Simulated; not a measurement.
The cost of calculations on Ta4C3

The system is a crystal of composition Ta4C3. A relaxation of cell and atoms at the r²SCAN level (7 atoms, 12×12×12 k mesh) needed 8.7 min, on 2 threads of an Intel Xeon at 2.5 GHz (Skylake/Cascade Lake). Every run below took under ten minutes.

Starting cell: 7 atoms, space group R3m, edges of 10.385 Å, angles of 17.3°, 12.33 Å³ per atom. Relaxations of cell and atoms, computed with an electronic-structure code. Settings: a 12×12×12 k mesh; no spin polarisation. Hardware for each run: 2 threads of an Intel Xeon at 2.5 GHz (Skylake/Cascade Lake).

Method  Basis        Relaxed volume (Å³/atom)  Gap (eV)  Wall time
LDA     PAW, 420 eV  11.89                     none      7.4 min
PBE     PAW, 420 eV  12.41                     none      5.9 min
r²SCAN  PAW, 500 eV  12.29                     none      8.7 min

No ratio to PBE is drawn for r²SCAN, since the runs differ in settings.

The r²SCAN run was launched with:
    dft run input.yaml --threads 2 --pin off --max-ram 5120MiB --backend cpu --events-out ev --progress --plain --runs-dir out

Times are wall-clock times, each measured once on a host shared with other jobs, which makes it rough. The program was a development build of December 2026, and later builds may differ in speed. The results hold for the settings shown, and need not be converged.
